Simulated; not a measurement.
# How long does HSE06 take for NaHf7O16?

The system is a supercell of composition NaHf7O16 with a charge of −3 per cell. A run at the HSE06 level (24 atoms, 1×1×1 shifted k mesh) needed 14 s, on 8 threads of an Intel Xeon 6975P-C (Granite Rapids), building on an earlier run. Every run below took under a minute.

Cell: 24 atoms, edges of 7.471, 6.784 and 7.336 Å, angles of 63.8°, 65.7° and 61.7°, 11.83 Å³ per atom. Single points with forces, run with an electronic-structure code. Settings: a 1×1×1 shifted k mesh; no spin polarisation. Hardware for each run: 8 threads of an Intel Xeon 6975P-C (Granite Rapids).

| Method | Basis | Gap (eV) | Largest force (eV/Å) | Wall time | Notes |
| --- | --- | --- | --- | --- | --- |
| PBE | PAW (an earlier set), 550 eV | 4.60 | 0.023 | 2.4 s |  |
| r²SCAN | PAW (an earlier set), 500 eV | 5.08 | 0.219 | 3.4 s |  |
| HSE06 | PAW (an earlier set), 420 eV | 6.25 | 0.335 | 14 s | started from an earlier run; also populations and analysis of states |

No ratio to PBE is drawn for r²SCAN or HSE06, since the runs differ in settings.

The HSE06 run was launched with `dft run input.yaml --threads 8 --pin off --max-ram 18841MiB --backend cpu --events-out ev --progress --plain --runs-dir out`.

Each time is the wall time of a single run on a shared host, where other jobs can slow it. The times of the program are those of a development build of December 2026. Gaps lie between the cell's highest filled and lowest empty level on the k mesh. The 1×1×1 mesh is coarse, and a denser one would cost more. The results hold for the settings shown, and need not be converged.
